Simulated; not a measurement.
# Sn3TeS2 at 2 levels of theory: results, times and hardware

The system is a crystal of composition Sn3TeS2. A run at the r²SCAN level (6 atoms, 10×10×10 k mesh) finished in 2.4 min, on 1 thread of an Arm Neoverse V2. Every run below took under five minutes.

Cell: 6 atoms, space group Immm, edges of 7.392 Å, angles of 146.6°, 131.2° and 60.4°, 27.66 Å³ per atom. Single points with forces and stress, run with an electronic-structure code. Settings: a 10×10×10 k mesh; no spin polarisation. Each run used 1 thread of an Arm Neoverse V2.

| Method | Basis | Gap (eV) | Pressure (GPa) | Largest force (eV/Å) | Wall time | Notes |
| --- | --- | --- | --- | --- | --- | --- |
| PBE | PAW, 420 eV | 0.05 | 0.0 | 0.006 | 4.5 min | also bands on a path, DOS, Bader charges and populations |
| r²SCAN | PAW, 500 eV | 0.19 | −0.9 | 0.027 | 2.4 min |  |

No cost ratio is given, since the runs differ in settings.

The r²SCAN run was launched with `dft run input.yaml --threads 1 --pin off --max-ram 2560MiB --backend cpu --events-out ev --progress --plain --runs-dir out`.

Times are wall-clock times, each measured once on a shared host, where other jobs can slow it. The times of the program are those of a development build of December 2026. Gaps are read on the k mesh, which can miss the band edges. The results hold for the settings shown, and need not be converged.
